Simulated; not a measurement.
# CBF2Si: results and run times by method

CBF2Si (SMILES F[Si]1(F)B=[C]1) has 5 atoms, and is taken here as neutral and with spin multiplicity 2. A run at the CCSD(T)/def2-SVP level (74 basis functions) needed 38 s, on 1 thread of an AMD EPYC (Zen 3).

Neighbour distances: Si–F 1.60 Å, Si–C 1.71 Å, B–Si 2.16 Å, B–C 1.39 Å. Single points, computed with an electronic-structure code. Settings: unrestricted. Each one ran with 1 thread of an AMD EPYC (Zen 3).
- MP2 (def2-TZVPP, 166 functions; 9 frozen orbitals): 45 s; energy −551.26768 hartree, correlation energy −0.82019 hartree
- CCSD(T) (def2-SVP, 74 functions; 9 frozen orbitals): 38 s; energy −550.68167 hartree, correlation energy −0.68048 hartree

No cost ratio is given, since the runs differ in settings.

The CCSD(T)/def2-SVP run was launched with `dft run input.yaml --threads 1 --pin off --max-ram 2610MiB --events-out events.jsonl --progress --plain --runs-dir runs`.

Times are wall-clock times, each measured once on a host shared with other jobs, which makes it rough. The program was a development build of December 2026, and later builds may differ in speed. Unless noted, its times include a search for a lower state from other starts. Results belong to these settings; their convergence is not shown here.
